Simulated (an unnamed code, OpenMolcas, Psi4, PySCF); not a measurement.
# What PBE and CCSD(T) cost for C2H6Si

C2H6Si (SMILES CC[SiH]) has 9 atoms, and is taken here as neutral and with spin multiplicity 1. A run at the CCSD(T)/cc-pVDZ level (76 basis functions) took 9.3 s in the unnamed code, on 1 thread of an Arm Neoverse V1.

Neighbour distances: Si–C 1.89 Å, C–C 1.52 Å, Si–H 1.53 Å, C–H 1.09 to 1.11 Å. Single points, run with the unnamed code. Settings: cc-pVDZ (76 functions). Hardware for each run: 1 thread of an Arm Neoverse V1.

| Method | Energy (hartree) | Correlation energy (hartree) | HOMO–LUMO gap (eV) | Wall time | Notes |
| --- | --- | --- | --- | --- | --- |
| PBE | −368.97284 | – | 1.82 | 5.4 s |  |
| SVWN5 | −367.30650 | – | 1.69 | 3.6 s |  |
| r²SCAN | −369.15979 | – | 2.18 | 9.9 s |  |
| HF | −368.09845 | – | 9.45 | 2.0 s |  |
| B3LYP | −369.26788 | – | 3.39 | 5.7 s |  |
| HSE06 | −369.00958 | – | 2.97 | 6.0 s |  |
| PBE0 | −369.02131 | – | 3.75 | 5.7 s |  |
| B2PLYP | −369.01687 | – | – | 9.6 s | 7 frozen orbitals |
| MP2 | −368.47460 | −0.37614 | – | 2.3 s | 7 frozen orbitals |
| RPA@PBE0 | −368.68817 | −0.60246 | – | 10 s | 7 frozen orbitals |
| CCSD(T) | −368.53892 | −0.44046 | – | 9.3 s | 7 frozen orbitals |

At the same numerical settings on the same kind of machine, B2PLYP took about 1.8 times as long as PBE, MP2 about 0.42 times and RPA@PBE0 about 1.9 times. A ratio under one can come from fewer iterations or a quieter host. No ratio to PBE is drawn for CCSD(T), since the runs differ in settings. MP2 gives 85 % of the correlation energy of CCSD(T).

The geometry is the same as above. Single points, run with Psi4 1.11. Settings: cc-pVDZ (76 functions).

| Method | Energy (hartree) | Correlation energy (hartree) | HOMO–LUMO gap (eV) | Dipole (D) | Hardware | Notes |
| --- | --- | --- | --- | --- | --- | --- |
| PBE | −368.97284 | – | 1.82 | 1.35 | 1 thread, Intel Xeon Platinum 8488C (Sapphire Rapids) |  |
| r²SCAN | −369.15977 | – | 2.18 | 1.38 | 1 thread, Intel Xeon Platinum 8488C (Sapphire Rapids) |  |
| HF | −368.09845 | – | 9.45 | 1.19 | 1 thread, Intel Xeon Platinum 8488C (Sapphire Rapids) | also forces |
| B3LYP | −369.26787 | – | 3.39 | 1.20 | 1 thread, Intel Xeon Platinum 8488C (Sapphire Rapids) | also forces |
| B2PLYP | −369.01684 | – | – | – | 1 thread, Intel Xeon Platinum 8259CL (Cascade Lake) | 7 frozen orbitals; density fitting for correlation |
| MP2 | −368.47460 | −0.37614 | – | – | 1 thread, Intel Xeon Platinum 8488C (Sapphire Rapids) | 7 frozen orbitals |
| MP3 | −368.51782 | −0.41937 | – | – | 1 thread, Intel Xeon Platinum 8259CL (Cascade Lake) | 7 frozen orbitals |
| CCSD(T) | −368.53892 | −0.44046 | – | – | 1 thread, Intel Xeon Platinum 8488C (Sapphire Rapids) | 7 frozen orbitals |

MP2 gives 85 % of the correlation energy of CCSD(T).

The geometry is the same as above. Single points, run with PySCF 2.14.0. Settings: cc-pVDZ (76 functions). Each run used 1 thread of an Arm Neoverse V2.

| Method | Energy (hartree) | Correlation energy (hartree) | HOMO–LUMO gap (eV) | Dipole (D) | Notes |
| --- | --- | --- | --- | --- | --- |
| PBE | −368.97284 | – | 1.82 | 1.35 |  |
| r²SCAN | −369.15979 | – | 2.18 | 1.38 |  |
| B3LYP | −369.26788 | – | 3.39 | 1.20 |  |
| B2PLYP | −369.01687 | – | – | – | 7 frozen orbitals |
| CCSD(T) | −368.53892 | −0.44046 | – | – | 7 frozen orbitals |

The geometry is the same as above. Single points, computed with OpenMolcas 26.06. Settings: cc-pVDZ (76 functions). Hardware for each run: 1 thread of an Intel Xeon Platinum 8375C (Ice Lake).

| Method | Energy (hartree) | Correlation energy (hartree) | HOMO–LUMO gap (eV) | Dipole (D) | Notes |
| --- | --- | --- | --- | --- | --- |
| PBE | −368.97284 | – | 1.82 | 1.35 | also forces |
| r²SCAN | −369.15981 | – | 2.18 | 1.38 | also forces |
| HF | −368.09845 | – | 9.45 | 1.19 | also forces |
| B3LYP | −369.26787 | – | 3.39 | 1.20 | also forces |
| B2PLYP | −369.01687 | – | – | – | 7 frozen orbitals |
| MP2 | −368.47460 | −0.37614 | – | – | 7 frozen orbitals |
| CCSD(T) | −368.53892 | −0.44046 | – | – | 7 frozen orbitals |

MP2 gives 85 % of the correlation energy of CCSD(T).

The CCSD(T) (unnamed code) run was launched with `dft run molecule.yaml --threads 1 --pin off --max-ram 3480MiB --events-out events.jsonl --progress --plain --runs-dir runs`.

Times are wall-clock times, each measured once on a host shared with other jobs, which makes it rough. The unnamed code was a development build of December 2026, and later builds may differ in speed. Unless noted, its times include a search for a lower state from other starts. The results hold for the settings shown, and need not be converged.
